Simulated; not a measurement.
# C6H20AlNSi: results and run times by method

C6H20AlNSi has 29 atoms, and is taken here as neutral and with spin multiplicity 1. A run at the CCSD(T)/def2-TZVPP level finished in 2.1 min, on one NVIDIA H100 GPU and 4 threads of an AMD EPYC 7R13 (Zen 3).

Neighbour distances include: Si–N 1.76 Å, Al–N 1.97 Å, Al–C 1.97 to 2.16 Å, C–C 1.53 Å. The geometry comes from a search for a transition state. Single points, computed with an electronic-structure code. Settings: def2-TZVPP. Each one ran with one NVIDIA H100 GPU and 4 threads of an AMD EPYC 7R13 (Zen 3).

| Method | Energy (hartree) | Dipole (D) | Wall time | Notes |
| --- | --- | --- | --- | --- |
| PBE-D4 | −826.80636 | 1.33 | 3.8 s | also forces |
| r²SCAN-D4 | −827.26436 | 1.39 | 4.4 s | also forces |
| B3LYP-D4 | −827.59741 | 1.42 | 4.2 s | also forces |
| PBE0-D4 | −826.91021 | 1.40 | 4.2 s | also forces |
| ωB97M-V | −827.27050 | 1.46 | 6.8 s | also forces |
| B2PLYP | −826.96624 | – | 5.4 s |  |
| MP2 | −825.80070 | – | 3.8 s |  |
| CCSD(T) | −825.97086 | – | 2.1 min |  |

No ratio to PBE-D4 is drawn for the higher levels, because of different settings or a GPU on a shared host.

Each time is the wall time of a single run on a host shared with other jobs, which makes it rough. Other jobs may have used the GPU too. The times of the program are those of a development build of December 2026. Unless noted, its times include a search for a lower state from other starts. Results belong to these settings; their convergence is not shown here.
